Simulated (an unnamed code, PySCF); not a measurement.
What CCSD(T) cost for C6H12

C6H12 (SMILES C=C(C)CCC) has 18 atoms, and is taken here as neutral and with spin multiplicity 1. A run at the CCSD(T)/def2-TZVPP level (354 basis functions) needed 13 s in the unnamed code, on one NVIDIA H100 GPU and 2 threads of an AMD EPYC 7R13 (Zen 3).

Neighbour distances: C–C 1.33 to 1.53 Å, C–H 1.08 to 1.10 Å. Single points, run with the unnamed code. Each one ran with one NVIDIA H100 GPU and 2 threads of an AMD EPYC 7R13 (Zen 3).

Method     Basis                       Energy (hartree)  Correlation energy (hartree)  HOMO–LUMO gap (eV)  Dipole (D)  Wall time  Notes
BLYP-D4    def2-TZVPP (354 functions)  −235.82255        –                             5.38                –           2.1 s
revPBE-D4  def2-TZVPP (354 functions)  −235.90283        –                             5.43                –           2.2 s
B97M-V     def2-TZVPP (354 functions)  −235.94568        –                             5.92                –           2.8 s
r²SCAN-D4  def2-TZVPP (354 functions)  −235.78652        –                             5.86                0.65        2.6 s      also forces
HSE06-D4   def2-TZVPP (354 functions)  −235.63412        –                             6.76                –           2.4 s
LC-ωPBE    def2-TZVPP (354 functions)  −235.78590        –                             12.55               –           3.1 s
PBE0-D4    def2-TZVPP (354 functions)  −235.65017        –                             7.54                –           1.9 s
B2PLYP     def2-TZVPP (354 functions)  −235.70554        –                             –                   –           3.6 s      6 frozen orbitals
MP2        def2-QZVPP (702 functions)  −235.37619        −1.09695                      –                   –           6.0 s      6 frozen orbitals
RPA@PBE    def2-TZVPP (354 functions)  −235.95326        −1.74002                      –                   –           2.7 s      6 frozen orbitals
CCSD(T)    def2-TZVPP (354 functions)  −235.40965        −1.14139                      –                   –           13 s       6 frozen orbitals

No ratio to BLYP-D4/def2-TZVPP is drawn for the higher levels, because of different settings or a GPU on a shared host.

Neighbour distances: C–C 1.33 to 1.53 Å, C–H 1.08 to 1.10 Å. Single points, run with PySCF 2.14.0. Settings: 6-31G* (108 functions). Hardware for each run: 1 thread of an Intel Xeon at 2.7 GHz.

Method   Energy (hartree)  Correlation energy (hartree)  HOMO–LUMO gap (eV)  Dipole (D)  Notes
PBE      −235.49609        –                             5.61                0.57
r²SCAN   −235.68029        –                             6.03                0.58
PBE0     −235.54751        –                             7.83                0.54
CCSD(T)  −235.04903        −0.87260                      –                   –           6 frozen orbitals

The CCSD(T)/def2-TZVPP run was launched with:
    dft run in.yaml --threads 2 --pin off --events-out ev --progress --plain --max-ram 31744MiB --backend cuda --devices 0, --max-vram 18GiB

Times are wall-clock times, each measured once on a shared host, where other jobs can slow it. Other jobs may have used the GPU too. The unnamed code was a development build of December 2026, and later builds may differ in speed. Unless noted, its times include a search for a lower state from other starts. Results belong to these settings; their convergence is not shown here.
